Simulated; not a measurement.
# Timings for Ca2Mg3Ga2: PBE and r²SCAN

The system is a crystal of composition Ca2Mg3Ga2. A run at the r²SCAN level (7 atoms, 6×6×6 k mesh) finished in 24 s, on 1 thread of an Intel Xeon 6975P-C (Granite Rapids). Every run below took under a minute.

Starting cell: 7 atoms, space group R32, edges of 6.219 Å, angles of 58.9°, 23.69 Å³ per atom. Relaxation of cell and atoms, run with an electronic-structure code. Settings: plane waves to 420 eV with PAW; a 3×3×3 k mesh; no spin polarisation. PBE took 20 s on 1 thread of an Intel Xeon 6975P-C (Granite Rapids). Result: relaxed volume 24.69 Å³/atom, no gap.

Another cell: 7 atoms, space group R32, edges of 7.151 Å, angles of 46°, 24.65 Å³ per atom. Single point with forces and stress, computed with an electronic-structure code. Settings: plane waves to 500 eV with PAW; a 6×6×6 k mesh; no spin polarisation. r²SCAN took 24 s on 1 thread of an Intel Xeon 6975P-C (Granite Rapids). Result: no gap, pressure −1.0 GPa, largest force 0.114 eV/Å.

The r²SCAN run was launched with `dft run input.yaml --threads 1 --pin off --max-ram 2560MiB --backend cpu --events-out ev --progress --plain --runs-dir out`.

Times are wall-clock times, each measured once on a host shared with other jobs, which makes it rough. The times of the program are those of a development build of December 2026. The results hold for the settings shown, and need not be converged.
